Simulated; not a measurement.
# The cost of calculations on SiHSO

SiHSO (SMILES O1[SiH+]S1) has 4 atoms, and is taken here with a charge of +1 and with spin multiplicity 1. A run at the CCSD(T)/def2-TZVPP level (129 basis functions) finished in 8.5 s, on 2 threads of an Arm Neoverse V2. Every run below took under ten seconds.

Neighbour distances: Si–S 1.98 Å, S–O 1.89 Å, Si–O 1.60 Å, Si–H 1.47 Å. Single points, run with an electronic-structure code. Settings: def2-TZVPP (129 functions). Each one ran with 2 threads of an Arm Neoverse V2.
- PBE-D4: 1.1 s; energy −762.81813 hartree
- r²SCAN-D4: 2.3 s; energy −763.11266 hartree
- B3LYP-D4: 1.5 s; energy −763.23996 hartree
- PBE0-D4: 1.4 s; energy −762.86083 hartree, HOMO–LUMO gap 4.60 eV
- ωB97M-V: 4.2 s; energy −763.14487 hartree
- CCSD(T) (11 frozen orbitals): 8.5 s; energy −762.15569 hartree, correlation energy −0.54478 hartree

With matching settings and hardware, r²SCAN-D4 took about 2.2 times as long as PBE-D4, ωB97M-V about 3.9 times and CCSD(T) about 8.0 times.

The CCSD(T) run was launched with `dft run in.yaml --threads 2 --pin off --events-out ev --progress --plain --max-ram 4352MiB`.

Times are wall-clock times, each measured once on a shared host, where other jobs can slow it. The times of the program are those of a development build of December 2026. Unless noted, its times include a search for a lower state from other starts. Results belong to these settings; their convergence is not shown here.
